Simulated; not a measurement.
BeYb2O3 at 2 levels of theory: results, times and hardware

The system is a crystal of composition BeYb2O3. A run at the r²SCAN level (6 atoms, 12×12×4 k mesh) took 77 s, on 1 thread of an AMD EPYC 7R43 (Zen 3). Every run below took under five minutes.

Starting cell: 6 atoms, space group P3m1, edges of 3.460, 3.460 and 8.287 Å, angles of 90°, 90° and 120°, 14.32 Å³ per atom. Relaxation of cell and atoms, run with an electronic-structure code. Settings: plane waves to 420 eV with PAW; a 12×12×4 k mesh; no spin polarisation. PBE took 2.4 min on 1 thread of an AMD EPYC 7R43 (Zen 3). Result: relaxed volume 14.37 Å³/atom, gap 0.17 eV.

Another cell: 6 atoms, space group P3m1, edges of 3.465, 3.465 and 8.289 Å, angles of 90°, 90° and 120°, 14.37 Å³ per atom. Single point with forces and stress, run with an electronic-structure code. Settings: plane waves to 500 eV with PAW; a 12×12×4 k mesh; no spin polarisation. r²SCAN took 77 s on 1 thread of an AMD EPYC 7R43 (Zen 3). Result: gap 0.31 eV, pressure −2.9 GPa, largest force 0.154 eV/Å.

The r²SCAN run was launched with:
    dft run input.yaml --threads 1 --pin off --max-ram 2560MiB --backend cpu --events-out ev --progress --plain --runs-dir out

Each time is the wall time of a single run on a shared host, where other jobs can slow it. The program was a development build of December 2026, and later builds may differ in speed. Gaps are read on the k mesh, which can miss the band edges. The results hold for the settings shown, and need not be converged.
